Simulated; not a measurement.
# The cost of calculations on MgCdTe2

The system is a crystal of composition MgCdTe2. A run at the HSE06 level (8 atoms, 4×4×4 k mesh) took 9.5 min, on 4 threads of an AMD EPYC 7R43 (Zen 3).

Cell: 8 atoms, space group I-42d, edges of 7.980 Å, angles of 131.9°, 131.9° and 70.4°, 34.50 Å³ per atom. Single points with forces and stress, computed with an electronic-structure code. Settings: no spin polarisation.

| Method | Basis | k mesh | Gap (eV) | Pressure (GPa) | Largest force (eV/Å) | Wall time | Hardware | Notes |
| --- | --- | --- | --- | --- | --- | --- | --- | --- |
| PBE | PAW, 420 eV | 6×6×6 | 1.54 | 0.9 | 0.028 | 45 s | 4 threads, AMD EPYC 7R43 (Zen 3) | also bands on a path |
| r²SCAN | PAW, 500 eV | 4×4×4 | 2.10 | 0.0 | 0.001 | 8.6 s | 2 threads, AMD EPYC 9R45 (Zen 5) |  |
| HSE06 | PAW, 420 eV | 4×4×4 | 2.38 | 0.0 | 0.001 | 9.5 min | 4 threads, AMD EPYC 7R43 (Zen 3) | also bands on a path |
| PBE0 | PAW, 420 eV | 4×4×4 | 3.00 | 0.0 | 0.009 | 8.5 min | 4 threads, AMD EPYC 7R43 (Zen 3) | also bands on a path and fields on a grid |

No ratio to PBE is drawn for r²SCAN, HSE06 or PBE0, since the runs differ in hardware or settings.

Starting cell: 8 atoms, space group I-42d, edges of 8.045 Å, angles of 131.9°, 131.9° and 70.4°, 35.35 Å³ per atom. Relaxation of cell and atoms, run with an electronic-structure code. Settings: plane waves to 500 eV with PAW; a 6×6×6 k mesh; no spin polarisation. r²SCAN took 2.7 min on 4 threads of an AMD EPYC 7R43 (Zen 3). Result: relaxed volume 34.50 Å³/atom, gap 2.10 eV.

The HSE06 run was launched with `dft run input.yaml --threads 4 --pin off --max-ram 5529MiB --backend cpu --events-out ev --progress --plain --runs-dir out`.

Times are wall-clock times, each measured once on a host shared with other jobs, which makes it rough. The times of the program are those of a development build of December 2026. Gaps are read on the k mesh, which can miss the band edges. The results hold for the settings shown, and need not be converged.
